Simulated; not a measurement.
# What r²SCAN and CCSD(T) cost for C6H10Si

C6H10Si (SMILES C#C[SiH](C)CC=C) has 17 atoms, and is taken here as neutral and with spin multiplicity 1. A run at the CCSD(T)/def2-SVP level (152 basis functions) finished in 98 s, on 2 threads of an Intel Xeon at 2.5 GHz (Skylake/Cascade Lake).

Neighbour distances: Si–C 1.84 to 1.90 Å, C–C 1.22 to 1.50 Å, Si–H 1.49 Å, C–H 1.07 to 1.10 Å. Single points, computed with an electronic-structure code. Each run used 2 threads of an Intel Xeon at 2.5 GHz (Skylake/Cascade Lake).
- MP2 (def2-TZVPP, 368 functions; 11 frozen orbitals): 55 s; energy −523.10464 hartree, correlation energy −1.09841 hartree
- CCSD(T) (def2-SVP, 152 functions; 11 frozen orbitals): 98 s; energy −522.65481 hartree, correlation energy −1.01123 hartree

No cost ratio is given, since the runs differ in settings.

Another geometry was used too. Neighbour distances: Si–C 1.85 to 1.92 Å, C–C 1.20 to 1.49 Å, Si–H 1.47 Å, C–H 1.05 to 1.09 Å. Single point, run with an electronic-structure code. Settings: def2-SVP (152 functions); no search from other starts. r²SCAN-D4 took 6.3 s on 2 threads of an Intel Xeon at 2.5 GHz (Skylake/Cascade Lake). Result: energy −523.64137 hartree, HOMO–LUMO gap 5.59 eV.

The CCSD(T)/def2-SVP run was launched with `dft run input.yaml --threads 2 --pin off --max-ram 5220MiB --events-out events.jsonl --progress --plain --runs-dir runs`.

Each time is the wall time of a single run on a host shared with other jobs, which makes it rough. The times of the program are those of a development build of December 2026. Unless noted, its times include a search for a lower state from other starts. Results belong to these settings; their convergence is not shown here.
